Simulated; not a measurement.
# Ge3N3 at 8 levels of theory: results, times and hardware

Ge3N3 has 6 atoms, and is taken here as neutral and with spin multiplicity 2. A run at the CCSD(T)/def2-SVP level (138 basis functions) took 2.2 min, on 4 threads of an Arm Neoverse V1, building on an earlier run. Every run below took under five minutes.

Neighbour distances: Ge–N 1.77 to 2.11 Å, N–N 1.35 Å. Single points, computed with an electronic-structure code. Settings: unrestricted; no search from other starts; started from an earlier run. Each run used 4 threads of an Arm Neoverse V1.

| Method | Basis | Energy (hartree) | Correlation energy (hartree) | Dipole (D) | Wall time | Notes |
| --- | --- | --- | --- | --- | --- | --- |
| LDA | def2-TZVP (237 functions) | −6384.55673 | – | – | 3.6 s |  |
| PBE-D4 | def2-TZVP (237 functions) | −6394.20253 | – | 4.75 | 8.0 s | also forces |
| r²SCAN-D4 | def2-TZVP (237 functions) | −6395.18270 | – | – | 19 s |  |
| HF | def2-TZVP (237 functions) | −6389.45594 | – | – | 33 s |  |
| BHLYP-D4 | def2-TZVP (237 functions) | −6395.14441 | – | – | 21 s |  |
| PBE0-D4 | def2-TZVP (237 functions) | −6394.32846 | – | – | 24 s |  |
| MP2 | def2-TZVP (237 functions) | −6390.72516 | −1.26914 | – | 18 s | 30 frozen orbitals |
| CCSD(T) | def2-SVP (138 functions) | −6389.60136 | −1.14214 | – | 2.2 min | 30 frozen orbitals |

No ratio to PBE-D4/def2-TZVP is drawn for the higher levels, since the runs differ in settings.

The CCSD(T)/def2-SVP run was launched with `dft run in.yaml --threads 4 --pin off --events-out ev --progress --plain --max-ram 4787MiB`.

Each time is the wall time of a single run on a host shared with other jobs, which makes it rough. The program was a development build of December 2026, and later builds may differ in speed. The results hold for the settings shown, and need not be converged.
